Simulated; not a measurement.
The cost of calculations on GaPNHO

GaPNHO has 5 atoms, and is taken here as neutral and with spin multiplicity 1. A run at the r²SCAN-D4/def2-SVP level (83 basis functions) took 1.6 s, on 2 threads of an Arm Neoverse V1. Every run below took under ten seconds.

Neighbour distances include: Ga–O 2.07 Å, Ga–N 2.39 Å, P–O 1.54 Å, P–N 1.59 Å. Single points, computed with an electronic-structure code. Hardware for each run: 2 threads of an Arm Neoverse V1.

Method     Basis                    Energy (hartree)  Wall time  Notes
r²SCAN-D4  def2-SVP (83 functions)  −2396.28078       1.6 s      no search from other starts
HF         STO-3G (38 functions)    −2365.88241       0.65 s

No ratio is drawn from the two times, since the runs differ in settings.

The r²SCAN-D4/def2-SVP run was launched with:
    dft run input.yaml --threads 2 --pin off --max-ram 4350MiB --events-out events.jsonl --progress --plain --runs-dir runs

Each time is the wall time of a single run on a host shared with other jobs, which makes it rough. The times of the program are those of a development build of December 2026. Unless noted, its times include a search for a lower state from other starts. The results hold for the settings shown, and need not be converged.
